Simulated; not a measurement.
# The cost of calculations on C2H5ClF2Si

C2H5ClF2Si (SMILES C[SiH2]C(F)(F)Cl) has 11 atoms, and is taken here as neutral and with spin multiplicity 1. A run at the CCSD(T)/def2-TZVPP level (278 basis functions) took 4.4 min, on 4 threads of an AMD EPYC 7B13 (Zen 3).

Neighbour distances include: C–Cl 1.78 Å, Si–C 1.86 to 1.93 Å, C–F 1.35 Å, Si–H 1.48 Å. Single points, run with an electronic-structure code. Each run used 4 threads of an AMD EPYC 7B13 (Zen 3).

| Method | Basis | Energy (hartree) | Correlation energy (hartree) | HOMO–LUMO gap (eV) | Dipole (D) | Wall time | Notes |
| --- | --- | --- | --- | --- | --- | --- | --- |
| LDA | def2-TZVPP (278 functions) | −1024.09987 | – | 6.42 | – | 1.5 s |  |
| revPBE-D4 | def2-TZVPP (278 functions) | −1028.53803 | – | 6.55 | – | 2.2 s |  |
| B97M-V | def2-TZVPP (278 functions) | −1028.48355 | – | 7.20 | – | 8.0 s |  |
| r²SCAN-D4 | def2-TZVPP (278 functions) | −1028.56726 | – | 7.09 | 2.53 | 5.0 s | also forces |
| HSE06-D4 | def2-TZVPP (278 functions) | −1028.17017 | – | 8.17 | – | 4.1 s |  |
| LC-ωPBE | def2-TZVPP (278 functions) | −1028.37663 | – | 13.96 | – | 3.0 s |  |
| PBE0-D4 | def2-TZVPP (278 functions) | −1028.19755 | – | 8.96 | – | 3.7 s |  |
| PBE-QIDH | def2-TZVPP (278 functions) | −1027.98517 | – | – | – | 7.5 s | 14 frozen orbitals |
| MP2 | def2-QZVPP (518 functions) | −1027.38210 | −1.24938 | – | – | 25 s | 14 frozen orbitals |
| RPA@PBE | def2-TZVPP (278 functions) | −1027.86828 | −1.84992 | – | – | 6.0 s | 14 frozen orbitals |
| CCSD(T) | def2-TZVPP (278 functions) | −1027.34126 | −1.24240 | – | – | 4.4 min | 14 frozen orbitals |

On like hardware and at like settings, PBE-QIDH/def2-TZVPP took about 5.0 times as long as LDA/def2-TZVPP, RPA@PBE/def2-TZVPP about 4.0 times and CCSD(T)/def2-TZVPP about 170 times. No ratio to LDA/def2-TZVPP is drawn for r²SCAN-D4/def2-TZVPP or MP2/def2-QZVPP, since the runs differ in settings.

The CCSD(T)/def2-TZVPP run was launched with `dft run in.yaml --threads 4 --pin off --events-out ev --progress --plain --max-ram 10444MiB`.

Times are wall-clock times, each measured once on a shared host, where other jobs can slow it. The program was a development build of December 2026, and later builds may differ in speed. Unless noted, its times include a search for a lower state from other starts. Results belong to these settings; their convergence is not shown here.
